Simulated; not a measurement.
# C6H9FS at 2 levels of theory: results, times and hardware

C6H9FS (SMILES CC(C)(C=C=S)CF) has 17 atoms, and is taken here as neutral and with spin multiplicity 1. A run at the r²SCAN-D4/def2-SVP level (161 basis functions) finished in 2.6 s, on 4 threads of an Arm Neoverse V1. Every run below took under ten seconds.

Neighbour distances: C–S 1.56 Å, C–F 1.37 Å, C–C 1.29 to 1.54 Å, C–H 1.08 to 1.10 Å. Single points, run with an electronic-structure code. Each one ran with 4 threads of an Arm Neoverse V1.

| Method | Basis | Energy (hartree) | Wall time | Notes |
| --- | --- | --- | --- | --- |
| r²SCAN-D4 | def2-SVP (161 functions) | −731.46306 | 2.6 s | no search from other starts |
| HF | STO-3G (53 functions) | −720.81561 | 0.28 s |  |

No ratio is drawn from the two times, since the runs differ in settings.

The r²SCAN-D4/def2-SVP run was launched with `dft run input.yaml --threads 4 --pin off --max-ram 7830MiB --events-out events.jsonl --progress --plain --runs-dir runs`.

Times are wall-clock times, each measured once on a shared host, where other jobs can slow it. The program was a development build of December 2026, and later builds may differ in speed. Unless noted, its times include a search for a lower state from other starts. The results hold for the settings shown, and need not be converged.
